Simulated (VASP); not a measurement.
# How long does PBE0 take for C2H6O?

The system is C2H6O in a periodic box. A run at the PBE0 level (9 atoms, 1×1×1 k mesh) needed 7.4 min in VASP, with 1 MPI rank on an Intel Xeon Platinum 8481C (Sapphire Rapids).

Cell: 9 atoms, edges of 14.000, 11.000 and 11.000 Å, angles of 90°. Single points with forces and stress, run with VASP 6.6.1. Settings: plane waves to 520 eV with PAW (C, H, O); a 1×1×1 k mesh; no spin polarisation. Each run used 1 MPI rank on an Intel Xeon Platinum 8481C (Sapphire Rapids).
- PBE: 5.5 min; gap 5.23 eV, largest force 0.134 eV/Å
- PBE0 (PRECFOCK = Fast; also fields on a grid): 7.4 min; gap 7.14 eV, largest force 0.496 eV/Å

No cost ratio is given, since the runs differ in settings. From PBE to PBE0 the gap goes from 5.23 to 7.14 eV. The time of PBE0 includes a first step with PBE, which took 2.3 min.

Each step of the PBE0 run was launched with `mpirun -np 1 vasp_gam > vasp.out`.

Times are wall-clock times, each measured once on a shared host, where other jobs can slow it. Gaps lie between the cell's highest filled and lowest empty level on the k mesh. The results hold for the settings shown, and need not be converged.
